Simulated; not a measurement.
# Timings for MgGa14As16: PBE, HSE06 and more

The system is a supercell of composition MgGa14As16 with a charge of −4 per cell. A run at the HSE06 level (31 atoms, 1×1×1 shifted k mesh) needed 34 s, on one NVIDIA H100 GPU and 2 threads of an AMD EPYC 7R13 (Zen 3). Every run below took under a minute.

Cell: 31 atoms, edges of 9.812 Å, angles of 109.5°, 23.46 Å³ per atom. Single points with forces, run with an electronic-structure code. Settings: no spin polarisation. Hardware for each run: one NVIDIA H100 GPU and 2 threads of an AMD EPYC 7R13 (Zen 3).
- LDA (plane waves to 420 eV with PAW (an earlier set); 1×1×1 shifted mesh): 11 s; gap 1.21 eV, largest force 0.255 eV/Å
- PBE (plane waves to 420 eV with PAW (an earlier set); 2×2×2 shifted mesh): 9.7 s; gap 1.35 eV, largest force 0.217 eV/Å
- r²SCAN (plane waves to 500 eV with PAW (an earlier set); 1×1×1 shifted mesh): 12 s; gap 1.64 eV, largest force 0.425 eV/Å
- HSE06 (plane waves to 420 eV with PAW (an earlier set); 1×1×1 shifted mesh): 34 s; largest force 0.317 eV/Å

No ratio to PBE is drawn for r²SCAN or HSE06, since the runs differ in settings. At one k point in this cell, the results of HSE06 may be off.

Times are wall-clock times, each measured once on a host shared with other jobs, which makes it rough. Other jobs may have used the GPU too. The times of the program are those of a development build of December 2026. Gaps lie between the cell's highest filled and lowest empty level on the k mesh. The 1×1×1 mesh is coarse, and a denser one would cost more. The results hold for the settings shown, and need not be converged.
